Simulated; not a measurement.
# C2H10NSi: results and run times by method

C2H10NSi (SMILES C[SiH](C)[NH3+]) has 14 atoms, and is taken here with a charge of +1 and with spin multiplicity 3, which need not be its ground state. A run at the PBE0/def2-TZVPD level (244 basis functions) finished in 70 s, on 2 threads of an Arm Neoverse V2.

Neighbour distances include: Si–N 1.93 Å, Si–C 1.85 Å, Si–H 1.48 Å, N–H 1.03 Å. Single point, run with an electronic-structure code. Settings: def2-TZVPD (244 functions); unrestricted. PBE0 took 70 s on 2 threads of an Arm Neoverse V2. Result: energy −425.77918 hartree.

Another geometry was used too. Neighbour distances include: Si–N 1.97 Å, Si–C 1.88 to 1.89 Å, Si–H 1.46 Å, N–H 1.02 Å. Single point, computed with an electronic-structure code. Settings: def2-SVP (110 functions); unrestricted; no search from other starts. r²SCAN-D4 took 6.9 s on 2 threads of an Arm Neoverse V2. Result: energy −425.70529 hartree.

The PBE0/def2-TZVPD run was launched with `dft run input.yaml --threads 2 --pin off --max-ram 4350MiB --events-out events.jsonl --progress --plain --runs-dir runs`.

Each time is the wall time of a single run on a host shared with other jobs, which makes it rough. The times of the program are those of a development build of December 2026. Unless noted, its times include a search for a lower state from other starts. The results hold for the settings shown, and need not be converged.
